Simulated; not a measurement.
# Timings for CH5BO2: LDA, CCSD(T) and more

CH5BO2 has 9 atoms, and is taken here as neutral and with spin multiplicity 1. A run at the CCSD(T)/def2-TZVPP level (194 basis functions) finished in 64 s, on 2 threads of an Arm Neoverse V1. Every run below took under five minutes.

Neighbour distances include: C–O 1.35 to 1.57 Å, B–O 1.66 Å, B–C 1.55 Å, O–H 0.96 Å. Single points, run with an electronic-structure code. Each one ran with 2 threads of an Arm Neoverse V1.

| Method | Basis | Energy (hartree) | Correlation energy (hartree) | HOMO–LUMO gap (eV) | Dipole (D) | Wall time | Notes |
| --- | --- | --- | --- | --- | --- | --- | --- |
| LDA | def2-TZVPP (194 functions) | −214.72644 | – | 5.99 | – | 1.2 s |  |
| revPBE-D4 | def2-TZVPP (194 functions) | −216.41608 | – | 6.04 | – | 2.1 s |  |
| B97M-V | def2-TZVPP (194 functions) | −216.42730 | – | 6.69 | – | 9.0 s |  |
| r²SCAN-D4 | def2-TZVPP (194 functions) | −216.35053 | – | 6.96 | 4.03 | 5.5 s | also forces |
| BHLYP-D4 | def2-TZVPP (194 functions) | −216.35352 | – | 10.43 | – | 2.7 s |  |
| HSE06-D4 | def2-TZVPP (194 functions) | −216.21255 | – | 7.59 | – | 2.9 s |  |
| PBE0-D4 | def2-TZVPP (194 functions) | −216.22382 | – | 8.37 | – | 2.7 s |  |
| B2PLYP | def2-TZVPP (194 functions) | −216.30340 | – | – | – | 4.8 s | 4 frozen orbitals |
| MP2 | def2-QZVPP (378 functions) | −216.06611 | −0.82271 | – | – | 18 s | 4 frozen orbitals |
| RPA@PBE | def2-TZVPP (194 functions) | −216.41185 | −1.22542 | – | – | 4.4 s | 4 frozen orbitals |
| CCSD(T) | def2-TZVPP (194 functions) | −216.05364 | −0.82031 | – | – | 64 s | 4 frozen orbitals |

On like hardware and at like settings, B2PLYP/def2-TZVPP took about 4.0 times as long as LDA/def2-TZVPP, RPA@PBE/def2-TZVPP about 3.7 times and CCSD(T)/def2-TZVPP about 53 times. No ratio to LDA/def2-TZVPP is drawn for r²SCAN-D4/def2-TZVPP or MP2/def2-QZVPP, since the runs differ in settings.

The CCSD(T)/def2-TZVPP run was launched with `dft run in.yaml --threads 2 --pin off --events-out ev --progress --plain --max-ram 4352MiB`.

Each time is the wall time of a single run on a host shared with other jobs, which makes it rough. The program was a development build of December 2026, and later builds may differ in speed. Unless noted, its times include a search for a lower state from other starts. The results hold for the settings shown, and need not be converged.
